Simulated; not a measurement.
# C8H19Al: results and run times by method

C8H19Al has 28 atoms, and is taken here as neutral and with spin multiplicity 1. A run at the CCSD(T)/def2-TZVPP level took 50 s, on one NVIDIA H100 GPU and 5 threads of an AMD EPYC 7R13 (Zen 3). Every run below took under a minute.

Neighbour distances: Al–C 1.97 to 1.98 Å, C–C 1.53 to 1.54 Å, Al–H 1.60 Å, C–H 1.10 to 1.11 Å. Single points, computed with an electronic-structure code. Settings: def2-TZVPP. Each run used one NVIDIA H100 GPU and 5 threads of an AMD EPYC 7R13 (Zen 3).

| Method | Energy (hartree) | Dipole (D) | Wall time | Notes |
| --- | --- | --- | --- | --- |
| PBE-D4 | −558.26792 | 0.97 | 6.6 s | also forces |
| r²SCAN-D4 | −558.62188 | 0.96 | 7.6 s | also forces |
| B3LYP-D4 | −558.92448 | 0.92 | 22 s | also forces |
| PBE0-D4 | −558.35443 | 0.94 | 9.3 s | also forces |
| ωB97M-V | −558.63702 | 0.94 | 15 s | also forces |
| PBE-QIDH | −558.20866 | – | 12 s |  |
| MP2 | −557.54184 | – | 3.1 s |  |
| CCSD(T) | −557.70683 | – | 50 s |  |

No ratio to PBE-D4 is drawn for the higher levels, because of different settings or a GPU on a shared host.

Times are wall-clock times, each measured once on a shared host, where other jobs can slow it. Other jobs may have used the GPU too. The times of the program are those of a development build of December 2026. Unless noted, its times include a search for a lower state from other starts. The results hold for the settings shown, and need not be converged.
